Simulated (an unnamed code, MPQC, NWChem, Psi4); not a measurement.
# ZnF2: results and run times by method

ZnF2 has 3 atoms, and is taken here as neutral and with spin multiplicity 1. A run at the CCSD(T)/def2-TZVPP level (126 basis functions) took 2.1 s in the unnamed code, on 4 threads of an Arm Neoverse V2, building on an earlier run.

Neighbour distances: Zn–F 1.74 Å. Single points, computed with the unnamed code. Settings: no search from other starts. Each run used 4 threads of an Arm Neoverse V2.

| Method | Basis | Energy (hartree) | Correlation energy (hartree) | HOMO–LUMO gap (eV) | Wall time | Notes |
| --- | --- | --- | --- | --- | --- | --- |
| PBE-D4 | def2-TZVP (110 functions) | −1978.77775 | – | 5.54 | 0.45 s | started from an earlier run |
| r²SCAN | def2-TZVP (110 functions) | −1979.13475 | – | – | 1.2 s | also forces |
| HF | 6-31G (45 functions) | −1976.39872 | – | 16.27 | 0.15 s |  |
| HSE06-D4 | def2-TZVP (110 functions) | −1978.78004 | – | 7.72 | 0.70 s | started from an earlier run |
| LC-ωPBE | def2-TZVP (110 functions) | −1978.89511 | – | 13.65 | 0.65 s | started from an earlier run |
| ωB97M-V | def2-TZVP (110 functions) | −1979.08694 | – | 12.85 | 1.6 s | started from an earlier run |
| PBE-QIDH | def2-TZVP (110 functions) | −1978.49359 | – | – | 1.1 s | 11 frozen orbitals; started from an earlier run |
| MP2 | def2-TZVP (110 functions) | −1977.75441 | −0.92611 | – | 0.50 s | 11 frozen orbitals; started from an earlier run |
| RPA@PBE | def2-TZVP (110 functions) | −1978.02456 | −1.26755 | – | 0.90 s | 11 frozen orbitals; started from an earlier run |
| CCSD(T) | def2-TZVPP (126 functions) | −1977.81325 | −0.98387 | – | 2.1 s | 11 frozen orbitals; started from an earlier run |

No ratio to PBE-D4/def2-TZVP is drawn for the higher levels, because of different settings or a start from an earlier run.

Another geometry was used too. Neighbour distances: Zn–F 1.73 Å. Single points, computed with NWChem 7.3.0. Settings: def2-SVPD (80 functions).

| Method | Energy (hartree) | Correlation energy (hartree) | Notes |
| --- | --- | --- | --- |
| revPBE | −1978.56460 | – |  |
| B3LYP-D3(BJ) | −1978.80527 | – |  |
| MP2 | −1977.14210 | −0.78259 | 7 frozen orbitals |

No ratio to revPBE is drawn for B3LYP-D3(BJ) or MP2, since the runs differ in hardware or settings.

Another geometry was used too. Neighbour distances: Zn–F 1.66 Å. Single points, computed with Psi4 1.11.

| Method | Basis | Energy (hartree) | Correlation energy (hartree) | HOMO–LUMO gap (eV) | Dipole (D) | Notes |
| --- | --- | --- | --- | --- | --- | --- |
| SVWN5 | cc-pVTZ (128 functions) | −1975.12743 | – | 6.10 | 0.06 |  |
| TPSS-D3(BJ) | aug-pcseg-2 (173 functions) | −2003.38014 | – | 6.34 | 0.07 | ZORA; density fitting |
| HF | def2-SVPD (80 functions) | −1976.34988 | – | 16.79 | 0.10 | also forces |
| ωB97-D4 | cc-pVQZ (214 functions) | −2003.48578 | – | 13.87 | 0.07 | ZORA; density fitting |
| MP2 | def2-SVPD (80 functions) | −1977.13291 | −0.78303 | – | – | 7 frozen orbitals |

No ratio to SVWN5/cc-pVTZ is drawn for TPSS-D3(BJ)/aug-pcseg-2, ωB97-D4/cc-pVQZ or MP2/def2-SVPD, since the runs differ in hardware and settings.

The geometry is the same as just above. Single points with forces, run with MPQC 2.3.1. Settings: started from an earlier run.

| Method | Basis | Energy (hartree) | Correlation energy (hartree) | HOMO–LUMO gap (eV) | Notes |
| --- | --- | --- | --- | --- | --- |
| PW91 | def2-SVP (66 functions) | −1978.81295 | – | – | unrestricted; Cartesian functions |
| HF | def2-SVP (59 functions) | −1976.31471 | – | 16.74 |  |
| PBE0 | def2-SVP (59 functions) | −1978.26433 | – | 8.75 |  |
| MP2 | def2-TZVP (110 functions) | −1977.99547 | −1.17513 | – | 7 frozen orbitals |

No ratio to PW91/def2-SVP is drawn for PBE0/def2-SVP or MP2/def2-TZVP, since the runs differ in hardware and settings.

The CCSD(T)/def2-TZVPP run was launched with `dft run in.yaml --threads 4 --pin off --events-out ev --progress --plain --max-ram 3916MiB`.

Times are wall-clock times, each measured once on a host shared with other jobs, which makes it rough. The times of the unnamed code are those of a development build of December 2026. The results hold for the settings shown, and need not be converged.
